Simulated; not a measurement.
# Ga2SiNH2Cl at 3 levels of theory: results, times and hardware

Ga2SiNH2Cl has 7 atoms, and is taken here as neutral and with spin multiplicity 1. A run at the CCSD(T)/def2-SVP level (124 basis functions) took 11 s, on 2 threads of an Intel Xeon 6975P-C (Granite Rapids). Every run below took under a minute.

Neighbour distances include: Ga–Cl 2.78 Å, Ga–Si 2.62 Å, Ga–N 1.91 Å, Si–Cl 2.26 Å. Single points, computed with an electronic-structure code. Each run used 2 threads of an Intel Xeon 6975P-C (Granite Rapids).
- PBE0 (def2-TZVPD, 252 functions; also forces): 11 s; energy −4654.64735 hartree, HOMO–LUMO gap 3.50 eV, dipole 2.18 D
- MP2 (def2-TZVPP, 239 functions; 29 frozen orbitals): 10 s; energy −4651.59253 hartree, correlation energy −0.91799 hartree
- CCSD(T) (def2-SVP, 124 functions; 29 frozen orbitals): 11 s; energy −4650.67517 hartree, correlation energy −0.82666 hartree

No ratio to PBE0/def2-TZVPD is drawn for MP2/def2-TZVPP or CCSD(T)/def2-SVP, since the runs differ in settings.

The CCSD(T)/def2-SVP run was launched with `dft run input.yaml --threads 2 --pin off --max-ram 4350MiB --events-out events.jsonl --progress --plain --runs-dir runs`.

Each time is the wall time of a single run on a host shared with other jobs, which makes it rough. The times of the program are those of a development build of December 2026. Unless noted, its times include a search for a lower state from other starts. The results hold for the settings shown, and need not be converged.
